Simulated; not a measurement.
# How long does CCSD(T) take for C2H2NSi?

C2H2NSi has 6 atoms, and is taken here with a charge of −1 and with spin multiplicity 1. A run at the CCSD(T)/def2-TZVPPD level (193 basis functions) took 24 s, on 2 threads of an Intel Xeon 6975P-C (Granite Rapids). Every run below took under a minute.

Neighbour distances: Si–N 1.58 Å, Si–C 1.79 Å, C–C 1.34 Å, C–H 1.10 Å. Single points, run with an electronic-structure code. Settings: def2-TZVPPD (193 functions). Hardware for each run: 2 threads of an Intel Xeon 6975P-C (Granite Rapids).

| Method | Energy (hartree) | Correlation energy (hartree) | HOMO–LUMO gap (eV) | Wall time | Notes |
| --- | --- | --- | --- | --- | --- |
| PBE-D4 | −421.30876 | – | – | 1.4 s |  |
| r²SCAN-D4 | −421.50339 | – | – | 2.8 s |  |
| B3LYP-D4 | −421.63619 | – | – | 2.0 s |  |
| PBE0-D4 | −421.31879 | – | 3.79 | 2.0 s |  |
| ωB97M-V | −421.53188 | – | – | 6.5 s |  |
| CCSD(T) | −420.88450 | −0.71600 | – | 24 s | 8 frozen orbitals |

With matching settings and hardware, r²SCAN-D4 took about 2.0 times as long as PBE-D4, ωB97M-V about 4.7 times and CCSD(T) about 17 times.

The CCSD(T) run was launched with `dft run in.yaml --threads 2 --pin off --events-out ev --progress --plain --max-ram 4352MiB`.

Each time is the wall time of a single run on a shared host, where other jobs can slow it. The program was a development build of December 2026, and later builds may differ in speed. Unless noted, its times include a search for a lower state from other starts. Results belong to these settings; their convergence is not shown here.
